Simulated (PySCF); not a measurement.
# SmH2: results and run times by method

SmH2 has 3 atoms, and is taken here as neutral and with spin multiplicity 1. A run at the ωB97X level (41 basis functions) took 1.0 s in PySCF, on 2 threads of an Arm Neoverse V1, building on an earlier run. Every run below took under ten seconds.

Neighbour distances: Sm–H 2.18 Å. Single points with forces, run with PySCF 2.14.0. Settings: Sm lcecp-0-SVP with ECP52, H def2-SVP (41 functions); density fitting; 6 f electrons in the core, outside the multiplicity; started from an earlier run. Hardware for each run: 2 threads of an Arm Neoverse V1.

| Method | Energy (hartree) | HOMO–LUMO gap (eV) | Dipole (D) | Wall time |
| --- | --- | --- | --- | --- |
| BP86 | −30.03092 | 2.42 | 6.20 | 0.90 s |
| ωB97X | −29.97964 | 7.75 | 7.22 | 1.0 s |

No ratio is drawn from the two times, because of a start from an earlier run.

The ωB97X run was launched with `OMP_NUM_THREADS=2 python run.py`.

Each time is the wall time of a single run on a host shared with other jobs, which makes it rough. The results hold for the settings shown, and need not be converged.
